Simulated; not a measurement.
P7 at 7 levels of theory: results, times and hardware

P7 has 7 atoms, and is taken here with a charge of +1 and with spin multiplicity 1. A run at the CCSD(T)/def2-SVP level (126 basis functions) finished in 5.5 s, on 4 threads of an Arm Neoverse V2, building on an earlier run. Every run below took under a minute.

Neighbour distances: P–P 2.18 to 2.36 Å. Single points, run with an electronic-structure code. Settings: no search from other starts; started from an earlier run. Hardware for each run: 4 threads of an Arm Neoverse V2.

Method     Basis                      Energy (hartree)  Correlation energy (hartree)  HOMO–LUMO gap (eV)  Wall time  Notes
PBE-D4     def2-TZVP (259 functions)  −2388.33100       –                             2.40                4.0 s      also forces
r²SCAN-D4  def2-TZVP (259 functions)  −2389.19981       –                             2.61                8.0 s
PBE0-D4    def2-TZVP (259 functions)  −2388.49444       –                             3.99                8.0 s
ωB97X-V    def2-TZVP (259 functions)  −2388.94798       –                             7.86                14 s
B2PLYP     def2-TZVP (259 functions)  −2388.50047       –                             –                   10 s       35 frozen orbitals
MP2        def2-TZVP (259 functions)  −2386.03409       −1.03361                      –                   5.5 s      35 frozen orbitals
CCSD(T)    def2-SVP (126 functions)   −2385.05552       −0.90794                      –                   5.5 s      35 frozen orbitals

No ratio to PBE-D4/def2-TZVP is drawn for the higher levels, since the runs differ in settings.

The CCSD(T)/def2-SVP run was launched with:
    dft run in.yaml --threads 4 --pin off --events-out ev --progress --plain --max-ram 4787MiB

Times are wall-clock times, each measured once on a host shared with other jobs, which makes it rough. The program was a development build of December 2026, and later builds may differ in speed. The results hold for the settings shown, and need not be converged.
